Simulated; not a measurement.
# How long does PBE0 take for MoSeBr4?

MoSeBr4 has 6 atoms, and is taken here with a charge of +1 and with spin multiplicity 2. A run at the PBE0-D4/def2-SVP level (191 basis functions) needed 19 s, on 4 threads of an Intel Xeon at 2.6 GHz. Every run below took under five minutes.

Neighbour distances: Mo–Br 2.46 Å, Mo–Se 2.21 Å. Single points, run with an electronic-structure code. Settings: def2-SVP (191 functions); unrestricted; no search from other starts; core potential. Each run used 4 threads of an Intel Xeon at 2.6 GHz.
- LDA (started from an earlier run): 3.3 s; energy −12746.97594 hartree
- PBE-D4 (started from an earlier run): 6.0 s; energy −12762.88150 hartree
- PBE0-D4: 19 s; energy −12763.21279 hartree

No ratio to PBE-D4 is drawn for PBE0-D4, since the runs differ in settings.

The starting geometry is the same as above. Geometry optimisation, computed with an electronic-structure code. Settings: def2-SVP (191 functions); unrestricted; no search from other starts; core potential. r²SCAN-D4 took 2.0 min on 4 threads of an Intel Xeon at 2.6 GHz. Result: energy −12764.73838 hartree.

The PBE0-D4 run was launched with `dft run in.yaml --threads 4 --pin off --events-out ev --progress --plain --max-ram 4787MiB`.

Each time is the wall time of a single run on a host shared with other jobs, which makes it rough. The program was a development build of December 2026, and later builds may differ in speed. The results hold for the settings shown, and need not be converged.
